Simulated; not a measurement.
# Mg3O3: results and run times by method

Mg3O3 has 6 atoms, and is taken here as neutral and with spin multiplicity 1. A run at the CCSD(T)/def2-SVP level (96 basis functions) finished in 8.5 s, on 4 threads of an Arm Neoverse V2, building on an earlier run. Every run below took under ten seconds.

Neighbour distances: Mg–Mg 2.56 to 2.81 Å, Mg–O 1.87 to 2.04 Å, O–O 1.54 Å. Single points, run with an electronic-structure code. Settings: no search from other starts; started from an earlier run. Each run used 4 threads of an Arm Neoverse V2.

| Method | Basis | Energy (hartree) | Correlation energy (hartree) | HOMO–LUMO gap (eV) | Dipole (D) | Wall time | Notes |
| --- | --- | --- | --- | --- | --- | --- | --- |
| LDA | def2-TZVP (189 functions) | −821.66356 | – | 1.23 | – | 1.1 s |  |
| PBE-D4 | def2-TZVP (189 functions) | −825.47885 | – | 1.23 | – | 1.7 s |  |
| B97M-V | def2-TZVP (189 functions) | −825.86424 | – | 1.24 | – | 7.0 s |  |
| r²SCAN-D4 | def2-TZVP (189 functions) | −825.88638 | – | 1.42 | 3.98 | 3.8 s | also forces |
| HF | def2-TZVP (189 functions) | −823.53636 | – | 5.10 | – | 1.4 s |  |
| PBE0-D4 | def2-TZVP (189 functions) | −825.50722 | – | 2.29 | – | 2.5 s |  |
| ωB97M-V | def2-TZVP (189 functions) | −825.97768 | – | 4.98 | – | 8.5 s |  |
| ωB97X-V | def2-TZVP (189 functions) | −825.86898 | – | 5.32 | – | 7.0 s |  |
| B2PLYP | def2-TZVP (189 functions) | −825.73568 | – | – | – | 4.2 s | 6 frozen orbitals |
| MP2 | def2-TZVP (189 functions) | −824.85585 | −1.31947 | – | – | 2.8 s | 6 frozen orbitals |
| RPA@PBE | def2-TZVP (189 functions) | −825.44157 | −1.98017 | – | – | 4.3 s | 6 frozen orbitals |
| CCSD(T) | def2-SVP (96 functions) | −823.75356 | −0.71103 | – | – | 8.5 s | 6 frozen orbitals |

No ratio to PBE-D4/def2-TZVP is drawn for the higher levels, because of different settings or a start from an earlier run.

The CCSD(T)/def2-SVP run was launched with `dft run in.yaml --threads 4 --pin off --events-out ev --progress --plain --max-ram 3916MiB`.

Each time is the wall time of a single run on a host shared with other jobs, which makes it rough. The program was a development build of December 2026, and later builds may differ in speed. The results hold for the settings shown, and need not be converged.
